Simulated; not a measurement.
W6 at 5 levels of theory: results, times and hardware

W6 has 6 atoms, and is taken here with a charge of +1 and with spin multiplicity 2. A run at the MP2/def2-TZVP level (240 basis functions) needed 31 s, on 4 threads of an Arm Neoverse V2, building on an earlier run.

Neighbour distances: W–W 2.28 to 3.73 Å. Single points, run with an electronic-structure code. Settings: def2-TZVP (240 functions); unrestricted; no search from other starts; core potential; started from an earlier run. Each run used 4 threads of an Arm Neoverse V2.

Method     Energy (hartree)  Correlation energy (hartree)  Wall time  Notes
PBE-D4     −402.55322        –                             20 s       also forces
r²SCAN-D4  −402.41680        –                             2.1 min
HSE06-D4   −402.12295        –                             2.2 min
PBE0-D4    −402.11674        –                             2.5 min
MP2        −400.06739        −2.25361                      31 s       no frozen orbitals

No ratio to PBE-D4 is drawn for the higher levels, since the runs differ in settings. ⟨S²⟩ of the unrestricted determinant reaches 8.55, against 0.75 for a pure spin state.

The MP2 run was launched with:
    dft run in.yaml --threads 4 --pin off --events-out ev --progress --plain --max-ram 4787MiB

Each time is the wall time of a single run on a shared host, where other jobs can slow it. The program was a development build of December 2026, and later builds may differ in speed. The results hold for the settings shown, and need not be converged.
